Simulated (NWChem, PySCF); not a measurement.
What BP86 and PBE0 cost for B2N2H6

B2N2H6 (SMILES BB(N)N) has 10 atoms, and is taken here as neutral and with spin multiplicity 1. An NMR calculation at the PBE0/pcSseg-1 level (98 basis functions) finished in 6.3 s in PySCF, on 1 thread of an Arm Neoverse V1.

Neighbour distances: B–N 1.41 Å, B–B 1.67 Å, N–H 1.00 to 1.01 Å, B–H 1.17 Å. NMR calculations with field gradients, computed with PySCF 2.14.0 (with in-house routines). Settings: density fitting. Hardware for each run: 1 thread of an Arm Neoverse V1.

Method  Basis                     Mean H shielding (ppm)  HOMO–LUMO gap (eV)  Wall time  Notes
BP86    6-311G** (108 functions)  27.36                   2.74                11 s       also a triplet excitation
PBE0    pcSseg-1 (98 functions)   26.98                   5.19                6.3 s

No cost ratio is given, since the runs differ in settings.

Neighbour distances: B–N 1.41 Å, B–B 1.67 Å, N–H 1.00 to 1.01 Å, B–H 1.17 Å. Single points with forces, computed with NWChem 7.3.0. Settings: 6-31G* (68 functions). Hardware for each run: 1 thread of an AMD EPYC 9R45 (Zen 5).

Method  Energy (hartree)  HOMO–LUMO gap (eV)  Dipole (D)
r²SCAN  −162.72921        3.44                1.72
ωB97X   −162.79659        10.13               1.64

The ωB97X/6-31G* run was launched with:
    python run.py

Times are wall-clock times, each measured once on a host shared with other jobs, which makes it rough. Results belong to these settings; their convergence is not shown here.
